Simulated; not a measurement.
The cost of calculations on C7H4N2O

C7H4N2O (SMILES N#Cc1cnccc1C=O) has 14 atoms, and is taken here as neutral and with spin multiplicity 1. A run at the r²SCAN-D4/def2-SVP level (160 basis functions) finished in 4.8 s, on 2 threads of an Arm Neoverse V1.

Neighbour distances: C–O 1.20 Å, C–N 1.15 to 1.32 Å, C–C 1.39 to 1.48 Å, C–H 1.08 to 1.11 Å. Single points, run with an electronic-structure code. Hardware for each run: 2 threads of an Arm Neoverse V1.

Method     Basis                     Energy (hartree)  HOMO–LUMO gap (eV)  Wall time  Notes
r²SCAN-D4  def2-SVP (160 functions)  −453.25219        2.93                4.8 s      no search from other starts
HF         STO-3G (54 functions)     −445.40597        –                   0.48 s

No ratio is drawn from the two times, since the runs differ in settings.

The r²SCAN-D4/def2-SVP run was launched with:
    dft run input.yaml --threads 2 --pin off --max-ram 5220MiB --events-out events.jsonl --progress --plain --runs-dir runs

Times are wall-clock times, each measured once on a host shared with other jobs, which makes it rough. The program was a development build of December 2026, and later builds may differ in speed. Unless noted, its times include a search for a lower state from other starts. The results hold for the settings shown, and need not be converged.
